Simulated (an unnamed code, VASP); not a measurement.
Timings for Al2O: PBE and r²SCAN

The system is a crystal of composition Al2O. A run at the r²SCAN level (6 atoms, 7×7×7 k mesh) needed 74 s in VASP, with 1 MPI rank on an Intel Xeon Platinum 8488C (Sapphire Rapids).

Starting cell: 6 atoms, space group Fd-3m, edges of 5.130 Å, angles of 60°, 15.91 Å³ per atom. Relaxation of cell and atoms, run with the unnamed code. Settings: plane waves to 420 eV with PAW; a 10×10×10 k mesh; no spin polarisation; PBE. Result: relaxed volume 15.93 Å³/atom, no gap.

Another cell: 6 atoms, space group Fd-3m, edges of 4.588 Å, angles of 60°, 11.38 Å³ per atom. Single point, computed with VASP 6.6.1. Settings: plane waves to 520 eV with PAW (Al, O); a 7×7×7 k mesh; no spin polarisation. r²SCAN took 74 s with 1 MPI rank on an Intel Xeon Platinum 8488C (Sapphire Rapids). Result: no gap, pressure 45.5 GPa.

The time of r²SCAN includes a first step with PBE, which took 13 s.

Each step of the r²SCAN run was launched with:
    mpirun -np 1 vasp_std > vasp.out

Each time is the wall time of a single run on a shared host, where other jobs can slow it. The results hold for the settings shown, and need not be converged.
